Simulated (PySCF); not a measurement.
What revPBE and PBE0 cost for La3

La3 has 3 atoms, and is taken here as neutral and with spin multiplicity 2. A run at the PBE0 level (96 basis functions) took 8.5 s in PySCF, on 2 threads of an Arm Neoverse V1, building on an earlier run.

Neighbour distances: La–La 3.02 to 3.13 Å. Single points with forces, computed with PySCF 2.14.0. Settings: La def2-SVP with ECP46 (96 functions); unrestricted; density fitting; started from an earlier run. Hardware for each run: 2 threads of an Arm Neoverse V1.

Method  Energy (hartree)  Dipole (D)  Wall time
revPBE  −94.68615         0.21        52 s
M06-L   −94.50607         0.07        18 s
PBE0    −94.52946         0.13        8.5 s
TPSSh   −94.53583         0.10        97 s

No ratio to revPBE is drawn for M06-L, PBE0 or TPSSh, because of a start from an earlier run. ⟨S²⟩ of the unrestricted determinant reaches 2.10, against 0.75 for a pure spin state.

The PBE0 run was launched with:
    OMP_NUM_THREADS=2 python run.py

Times are wall-clock times, each measured once on a host shared with other jobs, which makes it rough. Results belong to these settings; their convergence is not shown here.
